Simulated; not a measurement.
# C2H3ClFN: results and run times by method

C2H3ClFN (SMILES N=C(F)CCl) has 8 atoms, and is taken here as neutral and with spin multiplicity 1. A run at the CCSD(T)/def2-TZVPP level (208 basis functions) took 2.3 min, on 2 threads of an Arm Neoverse V1. Every run below took under five minutes.

Neighbour distances include: C–Cl 1.76 Å, C–F 1.34 Å, C–N 1.24 Å, C–C 1.50 Å. Single points, computed with an electronic-structure code. Each one ran with 2 threads of an Arm Neoverse V1.

| Method | Basis | Energy (hartree) | Correlation energy (hartree) | HOMO–LUMO gap (eV) | Dipole (D) | Wall time | Notes |
| --- | --- | --- | --- | --- | --- | --- | --- |
| BLYP-D4 | def2-TZVPP (208 functions) | −692.86908 | – | 5.95 | – | 2.7 s |  |
| revPBE-D4 | def2-TZVPP (208 functions) | −692.77813 | – | 5.99 | – | 2.9 s |  |
| B97M-V | def2-TZVPP (208 functions) | −692.74997 | – | 6.85 | – | 13 s |  |
| r²SCAN-D4 | def2-TZVPP (208 functions) | −692.76754 | – | 6.55 | 2.33 | 6.0 s | also forces |
| HSE06-D4 | def2-TZVPP (208 functions) | −692.49719 | – | 7.90 | – | 3.9 s |  |
| PBE0-D4 | def2-TZVPP (208 functions) | −692.51624 | – | 8.70 | – | 3.8 s |  |
| ωB97X-V | def2-TZVPP (208 functions) | −692.77137 | – | 13.61 | – | 9.5 s |  |
| PBE-QIDH | def2-TZVPP (208 functions) | −692.39337 | – | – | – | 7.0 s | 9 frozen orbitals |
| MP2 | def2-QZVPP (388 functions) | −692.03003 | −1.04041 | – | – | 24 s | 9 frozen orbitals |
| RPA@PBE | def2-TZVPP (208 functions) | −692.42002 | −1.51128 | – | – | 6.5 s | 9 frozen orbitals |
| CCSD(T) | def2-TZVPP (208 functions) | −691.99992 | −1.03330 | – | – | 2.3 min | 9 frozen orbitals |

With matching settings and hardware, PBE-QIDH/def2-TZVPP took about 2.6 times as long as BLYP-D4/def2-TZVPP, RPA@PBE/def2-TZVPP about 2.4 times and CCSD(T)/def2-TZVPP about 51 times. No ratio to BLYP-D4/def2-TZVPP is drawn for r²SCAN-D4/def2-TZVPP or MP2/def2-QZVPP, since the runs differ in settings.

The CCSD(T)/def2-TZVPP run was launched with `dft run in.yaml --threads 2 --pin off --events-out ev --progress --plain --max-ram 4352MiB`.

Times are wall-clock times, each measured once on a host shared with other jobs, which makes it rough. The program was a development build of December 2026, and later builds may differ in speed. Unless noted, its times include a search for a lower state from other starts. Results belong to these settings; their convergence is not shown here.
